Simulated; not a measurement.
# Timings for C6H18W2: PBE, PBE0 and more

C6H18W2 has 26 atoms, and is taken here with a charge of −1 and with spin multiplicity 2. A run at the PBE0-D4/def2-TZVP level (374 basis functions) took 2.7 min, on 4 threads of an Arm Neoverse V2. Every run below took under five minutes.

Neighbour distances: W–W 2.31 Å, W–C 2.11 Å, C–H 1.10 to 1.11 Å. Single points, computed with an electronic-structure code. Settings: def2-TZVP (374 functions); unrestricted; no search from other starts; core potential. Each one ran with 4 threads of an Arm Neoverse V2.

| Method | Energy (hartree) | Wall time | Notes |
| --- | --- | --- | --- |
| PBE-D4 | −373.50030 | 50 s | started from an earlier run |
| revPBE-D4 | −373.88467 | 50 s | started from an earlier run |
| PBE0-D4 | −373.41674 | 2.7 min |  |

No ratio to PBE-D4 is drawn for PBE0-D4, since the runs differ in settings. The highest filled level lies above zero in at least one run, where the extra charge is then held only by the finite basis.

The PBE0-D4 run was launched with `dft run in.yaml --threads 4 --pin off --events-out ev --progress --plain --max-ram 6963MiB`.

Each time is the wall time of a single run on a host shared with other jobs, which makes it rough. The program was a development build of December 2026, and later builds may differ in speed. Results belong to these settings; their convergence is not shown here.
